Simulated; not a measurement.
# What PBE and CCSD(T) cost for Si2NH6

Si2NH6 has 9 atoms, and is taken here with a charge of +1 and with spin multiplicity 1. A run at the CCSD(T)/def2-TZVPP level (199 basis functions) took 14 s, on 2 threads of an AMD EPYC 9R45 (Zen 5).

Neighbour distances include: Si–Si 2.24 Å, Si–N 1.66 to 1.79 Å, Si–H 1.47 to 1.48 Å, N–H 1.01 Å. No bond of normal length joins Si2NH4 and H2, which come within 2.60 Å. Single points, run with an electronic-structure code. Settings: def2-TZVPP (199 functions). Each one ran with 2 threads of an AMD EPYC 9R45 (Zen 5).
- PBE-D4: 0.90 s; energy −636.69510 hartree
- r²SCAN-D4: 1.6 s; energy −636.97580 hartree
- B3LYP-D4: 1.1 s; energy −637.11965 hartree
- PBE0-D4: 1.3 s; energy −636.75235 hartree, HOMO–LUMO gap 5.92 eV
- ωB97M-V: 3.4 s; energy −636.98639 hartree
- CCSD(T) (11 frozen orbitals): 14 s; energy −636.05914 hartree, correlation energy −0.51336 hartree

At the same numerical settings on the same kind of machine, ωB97M-V took about 2.1 times as long as r²SCAN-D4, and CCSD(T) about 8.8 times.

The CCSD(T) run was launched with `dft run in.yaml --threads 2 --pin off --events-out ev --progress --plain --max-ram 4352MiB`.

Times are wall-clock times, each measured once on a host shared with other jobs, which makes it rough. The times of the program are those of a development build of December 2026. Unless noted, its times include a search for a lower state from other starts. The results hold for the settings shown, and need not be converged.
